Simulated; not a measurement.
Timings for C2H2AlN: r²SCAN, CCSD(T) and more

C2H2AlN (SMILES [CH2]1[C]2=[N][Al]12) has 6 atoms, and is taken here as neutral and with spin multiplicity 1. A run at the CCSD(T)/def2-TZVPP level (163 basis functions) needed 19 s, on 2 threads of an Arm Neoverse V1. Every run below took under a minute.

Neighbour distances include: Al–N 2.18 Å, Al–C 2.16 to 2.28 Å, C–N 1.20 Å, C–C 1.39 Å. Single points, computed with an electronic-structure code. Each one ran with 2 threads of an Arm Neoverse V1.

Method   Basis                       Energy (hartree)  Correlation energy (hartree)  HOMO–LUMO gap (eV)  Dipole (D)  Wall time  Notes
PBE0     def2-TZVPD (172 functions)  −374.34204        –                             5.08                2.39        3.3 s      also forces
CCSD(T)  def2-TZVPP (163 functions)  −373.90273        −0.62003                      –                   –           19 s       8 frozen orbitals

No ratio is drawn from the two times, since the runs differ in settings.

Another geometry was used too. Neighbour distances include: Al–N 2.00 Å, Al–C 2.17 to 2.32 Å, C–N 1.20 Å, C–C 1.38 Å. Single point, computed with an electronic-structure code. Settings: def2-SVP (70 functions); no search from other starts. r²SCAN-D4 took 1.0 s on 2 threads of an Arm Neoverse V1. Result: energy −374.26844 hartree.

The CCSD(T)/def2-TZVPP run was launched with:
    dft run input.yaml --threads 2 --pin off --max-ram 4350MiB --events-out events.jsonl --progress --plain --runs-dir runs

Each time is the wall time of a single run on a shared host, where other jobs can slow it. The times of the program are those of a development build of December 2026. Unless noted, its times include a search for a lower state from other starts. The results hold for the settings shown, and need not be converged.
